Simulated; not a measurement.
# C6H8AsCu: results and run times by method

C6H8AsCu has 16 atoms, and is taken here with a charge of +1 and with spin multiplicity 2. A run at the PBE0-D4/def2-TZVP level (327 basis functions) finished in 11 s, on one NVIDIA H100 GPU and 2 threads of an AMD EPYC 7R13 (Zen 3), building on an earlier run.

Neighbour distances include: Cu–As 2.31 Å, Cu–C 1.97 to 2.36 Å, C–C 1.40 to 1.41 Å, As–H 1.50 Å. Single points, computed with an electronic-structure code. Settings: def2-TZVP (327 functions); unrestricted; no search from other starts; started from an earlier run. Each run used one NVIDIA H100 GPU and 2 threads of an AMD EPYC 7R13 (Zen 3).

| Method | Energy (hartree) | Wall time |
| --- | --- | --- |
| PBE-D4 | −4108.78585 | 5.0 s |
| PBE0-D4 | −4108.86881 | 11 s |

No ratio is drawn from the two times, because of a start from an earlier run.

The PBE0-D4 run was launched with `dft run in.yaml --threads 2 --pin off --events-out ev --progress --plain --max-ram 32768MiB --backend cuda --devices 0, --max-vram 18GiB`.

Each time is the wall time of a single run on a shared host, where other jobs can slow it. Other jobs may have used the GPU too. The times of the program are those of a development build of December 2026. Results belong to these settings; their convergence is not shown here.
